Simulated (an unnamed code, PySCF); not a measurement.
# How long does PBE0 take for C4H7BO3S?

C4H7BO3S (SMILES CS(=O)C=C1COBO1) has 16 atoms, and is taken here as neutral and with spin multiplicity 1. An NMR calculation at the PBE0/pcSseg-1 level (195 basis functions) needed 74 s in PySCF, on 1 thread of an Intel Xeon at 2.7 GHz.

Neighbour distances include: S–O 1.46 Å, C–S 1.81 to 1.85 Å, C–O 1.36 to 1.41 Å, B–O 1.35 to 1.38 Å. Single points, run with the unnamed code. Each one ran with 4 threads of an Arm Neoverse V1.
- r²SCAN-D4 (def2-SVP, 165 functions; no search from other starts): energy −804.68184 hartree
- HF (STO-3G, 56 functions): energy −792.69384 hartree

Another geometry was used too. Neighbour distances include: S–O 1.46 Å, C–S 1.80 to 1.86 Å, C–O 1.36 to 1.42 Å, B–O 1.34 to 1.38 Å. NMR calculation with field gradients, run with PySCF 2.14.0 (with in-house routines). Settings: pcSseg-1 (195 functions); density fitting. PBE0 took 74 s on 1 thread of an Intel Xeon at 2.7 GHz. Result: mean C shielding 86.4 ppm, mean H shielding 27.72 ppm, HOMO–LUMO gap 6.15 eV.

The r²SCAN-D4/def2-SVP run was launched with `dft run input.yaml --threads 4 --pin off --max-ram 7830MiB --events-out events.jsonl --progress --plain --runs-dir runs`.

Times are wall-clock times, each measured once on a shared host, where other jobs can slow it. Results belong to these settings; their convergence is not shown here.
